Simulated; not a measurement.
# How long does r²SCAN take for CHBF2Sn?

CHBF2Sn (SMILES FB[C](F)=[Sn]) has 6 atoms, and is taken here as neutral and with spin multiplicity 1. A run at the r²SCAN-D4/def2-SVP level (87 basis functions) needed 2.7 s, on 1 thread of an Arm Neoverse V1. Every run below took under ten seconds.

Neighbour distances include: Sn–C 2.09 Å, C–F 1.38 Å, B–F 1.37 Å, B–C 1.51 Å. Single points, computed with an electronic-structure code. Hardware for each run: 1 thread of an Arm Neoverse V1.
- r²SCAN-D4 (def2-SVP, 87 functions; no search from other starts; core potential): 2.7 s; energy −477.28206 hartree
- HF (STO-3G, 48 functions): 0.80 s; energy −6221.68479 hartree

No cost ratio is given, since the runs differ in settings.

The r²SCAN-D4/def2-SVP run was launched with `dft run input.yaml --threads 1 --pin off --max-ram 2610MiB --events-out events.jsonl --progress --plain --runs-dir runs`.

Times are wall-clock times, each measured once on a host shared with other jobs, which makes it rough. The program was a development build of December 2026, and later builds may differ in speed. Unless noted, its times include a search for a lower state from other starts. Results belong to these settings; their convergence is not shown here.
